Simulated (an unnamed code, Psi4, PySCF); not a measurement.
The cost of calculations on GeCl2

GeCl2 has 3 atoms, and is taken here as neutral and with spin multiplicity 1. A run at the CCSDTQ/cc-pVDZ level (63 basis functions) finished in 55 s in the unnamed code, on one NVIDIA H100 GPU and 2 threads of an AMD EPYC 7R13 (Zen 3).

Neighbour distances: Ge–Cl 2.18 Å. Single points, computed with the unnamed code.

Method    Basis                    Energy (hartree)  Correlation energy (hartree)  HOMO–LUMO gap (eV)  Dipole (D)  Wall time  Hardware                                            Notes
PBE       cc-pVDZ (63 functions)   −2996.78118       –                             3.19                –           1.3 s      1 thread, AMD EPYC 7R13 (Zen 3)
revPBE    cc-pVDZ (63 functions)   −2997.14113       –                             –                   –           1.4 s      1 thread, AMD EPYC 7R13 (Zen 3)
r²SCAN    cc-pVDZ (63 functions)   −2997.39553       –                             –                   1.96        3.5 s      1 thread, AMD EPYC 7R13 (Zen 3)                     also forces
HF        cc-pVDZ (63 functions)   −2994.43070       –                             –                   –           1.8 s      1 thread, AMD EPYC 7R13 (Zen 3)                     unrestricted
B3LYP     cc-pVDZ (63 functions)   −2997.54367       –                             –                   –           1.5 s      1 thread, AMD EPYC 7R13 (Zen 3)
PBE0      cc-pVDZ (63 functions)   −2996.90488       –                             5.02                2.10        2.0 s      1 thread, AMD EPYC 7R13 (Zen 3)                     also forces
ωB97M-V   cc-pVDZ (63 functions)   −2997.31442       –                             9.04                2.18        7.5 s      1 thread, AMD EPYC 7R13 (Zen 3)                     also forces
B2PLYP    cc-pVDZ (63 functions)   −2996.76029       –                             –                   –           2.4 s      1 thread, AMD EPYC 7R13 (Zen 3)                     24 frozen orbitals
RPA@PBE   cc-pVDZ (63 functions)   −2994.94994       −0.55568                      –                   –           2.1 s      1 thread, AMD EPYC 7R13 (Zen 3)                     24 frozen orbitals
CCSD(T)   cc-pVDZ (63 functions)   −2994.81069       −0.37998                      –                   –           3.1 s      1 thread, AMD EPYC 7R13 (Zen 3)                     24 frozen orbitals; also forces
CCSD(T)   cc-pVTZ (111 functions)  −2995.06063       −0.52278                      –                   –           20 s       1 thread, AMD EPYC 7R13 (Zen 3)                     24 frozen orbitals; also forces
BCCD(T)   cc-pVDZ (63 functions)   −2994.81079       −0.38009                      –                   –           1.5 s      1 thread, AMD EPYC 7R13 (Zen 3)                     24 frozen orbitals
CCSDT(Q)  cc-pVDZ (63 functions)   −2994.81254       −0.38183                      –                   –           16 s       1 thread, AMD EPYC 7R13 (Zen 3)                     24 frozen orbitals
CCSDTQ    cc-pVDZ (63 functions)   −2994.81251       −0.38180                      –                   –           55 s       1 × NVIDIA H100 + 2 threads, AMD EPYC 7R13 (Zen 3)  24 frozen orbitals

On like hardware and at like settings, B2PLYP/cc-pVDZ took about 1.8 times as long as PBE/cc-pVDZ, BCCD(T)/cc-pVDZ about 1.1 times and CCSDT(Q)/cc-pVDZ about 12 times. No ratio to PBE/cc-pVDZ is drawn for some of the others, because of different hardware or settings or possibly different loads on the hosts. CCSDTQ/cc-pVDZ lies 1.82 millihartree below CCSD(T)/cc-pVDZ.

Another geometry was used too. Neighbour distances: Ge–Cl 2.16 Å. Single points, computed with PySCF 2.14.0. Hardware for each run: 1 thread of an Arm Neoverse V1.

Method    Basis                  Energy (hartree)  Correlation energy (hartree)  HOMO–LUMO gap (eV)  Dipole (D)  Notes
PBE       STO-3G (36 functions)  −2962.69948       –                             0.99                1.93
r²SCAN    STO-3G (36 functions)  −2963.54830       –                             1.95                2.04
PBE0      STO-3G (36 functions)  −2963.01611       –                             4.88                2.29
B2PLYP    STO-3G (36 functions)  −2962.84801       –                             –                   –           19 frozen orbitals
MP2       STO-3G (36 functions)  −2961.04064       −0.03736                      –                   –           19 frozen orbitals
CISD      STO-3G (36 functions)  −2961.05174       −0.04846                      –                   –           19 frozen orbitals
G₀W₀@KT3  ANO-R1 (75 functions)  –                 –                             8.66                –
CCSD(T)   STO-3G (36 functions)  −2961.05476       −0.05148                      –                   –           19 frozen orbitals
CCSDT     STO-3G (36 functions)  −2961.05514       −0.05186                      –                   –           19 frozen orbitals

The GW gap is that between quasiparticle levels. CCSDT/STO-3G lies 0.38 millihartree below CCSD(T)/STO-3G.

Neighbour distances at the start: Ge–Cl 2.18 Å. Geometry optimisations, run with the unnamed code.

Method     Basis                       Energy (hartree)  Correlation energy (hartree)  Dipole (D)  Wall time  Hardware                     Notes
PBE-D4     def2-TZVPP (132 functions)  −2996.84013       –                             1.98        5.8 s      2 threads, Arm Neoverse V1
r²SCAN-D4  def2-TZVPP (132 functions)  −2997.45012       –                             1.87        14 s       2 threads, Arm Neoverse V1
B3LYP-D4   def2-TZVPP (132 functions)  −2997.60348       –                             2.19        13 s       2 threads, Arm Neoverse V1
B2PLYP     def2-TZVPP (132 functions)  −2996.89468       –                             –           35 s       2 threads, Arm Neoverse V1   19 frozen orbitals
MP2        def2-TZVPP (132 functions)  −2995.08127       −0.59914                      –           25 s       2 threads, Arm Neoverse V1   19 frozen orbitals
CCSD(T)    cc-pV(T+d)Z                 −2995.13908       −0.60035                      –           4.2 min    8 threads, AMD EPYC (Zen 3)  19 frozen orbitals

No ratio to PBE-D4/def2-TZVPP is drawn for the higher levels, because of different hardware or settings or possibly different numbers of steps.

Neighbour distances: Ge–Cl 2.18 Å. Single points, computed with Psi4 1.11.

Method      Basis                       Energy (hartree)  Correlation energy (hartree)  HOMO–LUMO gap (eV)  Dipole (D)  Hardware                                                Notes
revPBE      aug-cc-pVDZ (90 functions)  −2997.14914       –                             3.24                1.86        1 thread, Intel Xeon at 2.5 GHz (Skylake/Cascade Lake)
r²SCAN      aug-cc-pVDZ (90 functions)  −2997.40207       –                             3.53                1.85        1 thread, Intel Xeon at 2.5 GHz (Skylake/Cascade Lake)
BHLYP       aug-cc-pVDZ (90 functions)  −2997.45875       –                             6.83                2.18        1 thread, Intel Xeon at 2.5 GHz (Skylake/Cascade Lake)
DSD-PBEP86  aug-cc-pVDZ (90 functions)  −2995.92706       –                             –                   –           1 thread, Intel Xeon at 2.5 GHz (Skylake/Cascade Lake)  19 frozen orbitals; density fitting for correlation
MP2         def2-TZVP (122 functions)   −2995.07430       −0.59225                      –                   –           1 thread, AMD EPYC 7R43 (Zen 3)                         19 frozen orbitals; density fitting; density fitting for correlation
CCSD(T)     aug-cc-pVDZ (90 functions)  −2994.87127       −0.43179                      –                   –           1 thread, Intel Xeon at 2.5 GHz (Skylake/Cascade Lake)  19 frozen orbitals

The CCSDTQ/cc-pVDZ run was launched with:
    dft run in.yaml --threads 2 --pin off --events-out ev --progress --plain --max-ram 16896MiB --backend cuda --devices 0, --max-vram 18GiB

Each time is the wall time of a single run on a shared host, where other jobs can slow it. Other jobs may have used the GPU too. The unnamed code was a development build of December 2026, and later builds may differ in speed. Unless noted, its times include a search for a lower state from other starts. Results belong to these settings; their convergence is not shown here.
